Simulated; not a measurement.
# Timings for Ga64CAs64: PBE and r²SCAN

The system is a supercell of composition Ga64CAs64 with a charge of +1 per cell. A run at the r²SCAN level (129 atoms, 2×2×2 shifted k mesh) needed 52 s, on one NVIDIA H100 GPU and 4 threads of an AMD EPYC 7R13 (Zen 3). Every run below took under a minute.

Cell: 129 atoms, edges of 16.023 Å, angles of 60°, 22.55 Å³ per atom. Single points with forces, run with an electronic-structure code. Settings: spin-polarised; total moment held. Each run used one NVIDIA H100 GPU and 4 threads of an AMD EPYC 7R13 (Zen 3).

| Method | Basis | k mesh | Gap (eV) | Largest force (eV/Å) | Net moment (μB) | Wall time | Notes |
| --- | --- | --- | --- | --- | --- | --- | --- |
| PBE | PAW (an earlier set), 420 eV | 1×1×1 | 0.03 | 0.413 | 1.00 | 9.5 s | started from an earlier run |
| r²SCAN | PAW (an earlier set), 500 eV | 2×2×2 shifted | 0.23 | 0.378 | 1.00 | 52 s |  |

No ratio is drawn from the two times, since the runs differ in settings.

Each time is the wall time of a single run on a shared host, where other jobs can slow it. Other jobs may have used the GPU too. The times of the program are those of a development build of December 2026. With spin, its times can include a search for a lower state. Gaps lie between the cell's highest filled and lowest empty level on the k mesh. Results belong to these settings; their convergence is not shown here.
